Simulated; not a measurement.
CH2BCl2F at 2 levels of theory: results, times and hardware

CH2BCl2F (SMILES FC(Cl)BCl) has 7 atoms, and is taken here as neutral and with spin multiplicity 1. A run at the r²SCAN-D4/def2-SVP level (88 basis functions) took 5.1 s, on 1 thread of an AMD EPYC (Zen 3). Every run below took under ten seconds.

Neighbour distances include: C–Cl 1.81 Å, B–Cl 1.67 Å, C–F 1.36 Å, B–C 1.60 Å. Single points, computed with an electronic-structure code. Each one ran with 1 thread of an AMD EPYC (Zen 3).

Method     Basis                    Energy (hartree)  HOMO–LUMO gap (eV)  Wall time  Notes
r²SCAN-D4  def2-SVP (88 functions)  −1083.86753       4.89                5.1 s      no search from other starts
HF         STO-3G (35 functions)    −1070.16295       –                   1.0 s

No ratio is drawn from the two times, since the runs differ in settings.

The r²SCAN-D4/def2-SVP run was launched with:
    dft run input.yaml --threads 1 --pin off --max-ram 2610MiB --events-out events.jsonl --progress --plain --runs-dir runs

Times are wall-clock times, each measured once on a host shared with other jobs, which makes it rough. The times of the program are those of a development build of December 2026. Unless noted, its times include a search for a lower state from other starts. The results hold for the settings shown, and need not be converged.
